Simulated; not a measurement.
How long does MP2 take for C6H?

C6H (SMILES [C]#CC#CC#C) has 7 atoms, and is taken here as neutral and with spin multiplicity 2. A geometry optimisation at the MP2/def2-TZVPP level (200 basis functions) finished in 7.5 min, on 2 threads of an Intel Xeon Platinum 8488C (Sapphire Rapids).

Neighbour distances at the start: C–C 1.24 to 1.34 Å, C–H 1.08 Å. Geometry optimisations, computed with an electronic-structure code. Settings: unrestricted.

Method     Basis                       Energy (hartree)  Dipole (D)  Wall time  Hardware                                                Notes
LDA        def2-SVP (89 functions)     −226.65097        5.20        15 s       2 threads, Intel Xeon Platinum 8488C (Sapphire Rapids)
PBE-D4     def2-SVP (89 functions)     −228.49068        5.33        24 s       2 threads, Intel Xeon Platinum 8488C (Sapphire Rapids)
r²SCAN-D4  def2-TZVPP (200 functions)  −228.88772        5.61        3.2 min    4 threads, Intel Xeon at 2.7 GHz
HF         6-31G* (92 functions)       −227.53464        0.90        46 s       2 threads, Intel Xeon Platinum 8488C (Sapphire Rapids)
B3LYP-D4   def2-TZVPP (200 functions)  −229.03622        6.03        8.3 min    4 threads, Intel Xeon at 2.7 GHz
PBE0-D4    def2-TZVPP (200 functions)  −228.73185        5.97        7.2 min    4 threads, Intel Xeon at 2.7 GHz
B2PLYP     def2-TZVPP (200 functions)  −228.82185        –           17 min     4 threads, Intel Xeon at 2.7 GHz                        6 frozen orbitals

No ratio to PBE-D4/def2-SVP is drawn for the higher levels, since the runs differ in hardware and settings. ⟨S²⟩ of the unrestricted determinant reaches 2.67, against 0.75 for a pure spin state.

Neighbour distances at the start: C–C 1.22 to 1.33 Å, C–H 1.06 Å. Geometry optimisation, run with an electronic-structure code. Settings: def2-TZVPP (200 functions); unrestricted. MP2 (6 frozen orbitals) took 7.5 min on 2 threads of an Intel Xeon Platinum 8488C (Sapphire Rapids). Result: energy −228.36760 hartree, correlation energy −0.77949 hartree.

⟨S²⟩ of the unrestricted determinant reaches 1.38, against 0.75 for a pure spin state.

The MP2/def2-TZVPP run was launched with:
    dft run input.yaml --threads 2 --pin off --max-ram 5120MiB --backend cpu --events-out ev --progress --plain --runs-dir out

Times are wall-clock times, each measured once on a shared host, where other jobs can slow it. The program was a development build of December 2026, and later builds may differ in speed. Unless noted, its times include a search for a lower state from other starts. The results hold for the settings shown, and need not be converged.
